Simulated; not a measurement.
# How long does CCSD(T) take for C2H17N5SiTi?

C2H17N5SiTi has 26 atoms, and is taken here as neutral and with spin multiplicity 1. A run at the CCSD(T)/def2-TZVP level (384 basis functions) needed 32 s, on one NVIDIA H100 GPU and 4 threads of an AMD EPYC 7R13 (Zen 3). Every run below took under a minute.

Neighbour distances include: Ti–Si 3.37 Å, Ti–N 1.89 to 2.45 Å, Ti–C 2.93 Å, Si–N 1.79 Å. Single points, computed with an electronic-structure code. Each one ran with one NVIDIA H100 GPU and 4 threads of an AMD EPYC 7R13 (Zen 3).

| Method | Basis | Energy (hartree) | Dipole (D) | Wall time | Notes |
| --- | --- | --- | --- | --- | --- |
| LDA | def2-TZVPP | −1493.23314 | 1.14 | 4.8 s | also forces |
| PBE-D4 | def2-TZVPP | −1498.67464 | 1.16 | 5.1 s | also forces |
| B97M-V | def2-TZVPP | −1499.14058 | 1.30 | 6.0 s | also forces |
| r²SCAN-D4 | def2-TZVPP | −1499.22356 | 1.23 | 5.3 s | also forces |
| B3LYP-D4 | def2-TZVPP | −1499.56221 | 1.25 | 4.2 s | also forces |
| PBE0-D4 | def2-TZVPP | −1498.73281 | 1.27 | 5.1 s | also forces |
| ωB97M-V | def2-TZVPP | −1499.20666 | 1.35 | 7.4 s | also forces |
| PBE-QIDH | def2-TZVPP | −1498.46827 | – | 5.6 s |  |
| MP2 | def2-TZVPP | −1497.52450 | – | 3.9 s |  |
| CCSD(T) | def2-TZVP (384 functions) | −1497.58537 | – | 32 s |  |

No ratio to PBE-D4/def2-TZVPP is drawn for the higher levels, because of different settings or a GPU on a shared host.

Times are wall-clock times, each measured once on a shared host, where other jobs can slow it. Other jobs may have used the GPU too. The program was a development build of December 2026, and later builds may differ in speed. Unless noted, its times include a search for a lower state from other starts. The results hold for the settings shown, and need not be converged.
